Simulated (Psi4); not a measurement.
# BGeH4: results and run times by method

BGeH4 (SMILES [BH2][GeH2-]) has 6 atoms, and is taken here with a charge of −1 and with spin multiplicity 1. A run at the CCSD/aug-cc-pVDZ level (95 basis functions) needed 53 s in Psi4, on 1 thread of an Intel Xeon Platinum 8375C (Ice Lake). Every run below took under a minute.

Neighbour distances: B–Ge 1.97 Å, Ge–H 1.61 Å, B–H 1.20 Å. Single points, run with Psi4 1.11.

| Method | Basis | Energy (hartree) | Correlation energy (hartree) | HOMO–LUMO gap (eV) | Wall time | Hardware | Notes |
| --- | --- | --- | --- | --- | --- | --- | --- |
| SVWN5 | def2-SVPD (90 functions) | −2100.48246 | – | 2.32 | 7.5 s | 1 thread, Intel Xeon Platinum 8581C (Emerald Rapids) |  |
| SCAN | DZVP (49 functions) | −2135.09013 | – | 2.76 | 11 s | 1 thread, Intel Xeon Platinum 8581C (Emerald Rapids) | ZORA; density fitting |
| HF | def2-SVP (66 functions) | −2102.03847 | – | 8.97 | 3.3 s | 1 thread, Intel Xeon Platinum 8375C (Ice Lake) |  |
| B3LYP | 6-31G* (54 functions) | −2103.99799 | – | 3.97 | 9.3 s | 1 thread, Intel Xeon Platinum 8375C (Ice Lake) |  |
| PBE0 | def2-SVP (66 functions) | −2103.64309 | – | 4.06 | 13 s | 1 thread, Intel Xeon Platinum 8375C (Ice Lake) |  |
| MP4 | pcseg-1 (64 functions) | −2102.31089 | −0.25119 | – | 3.9 s | 1 thread, Intel Xeon Platinum 8581C (Emerald Rapids) | 10 frozen orbitals; Cartesian functions |
| CCSD | aug-cc-pVDZ (95 functions) | −2102.57470 | −0.27691 | – | 53 s | 1 thread, Intel Xeon Platinum 8375C (Ice Lake) | 10 frozen orbitals |

No ratio to SVWN5/def2-SVPD is drawn for the higher levels, since the runs differ in hardware or settings. The highest filled level lies above zero in at least one run, where the extra charge is then held only by the finite basis.

The CCSD/aug-cc-pVDZ run was launched with `python calc.py`.

Times are wall-clock times, each measured once on a host shared with other jobs, which makes it rough. Results belong to these settings; their convergence is not shown here.
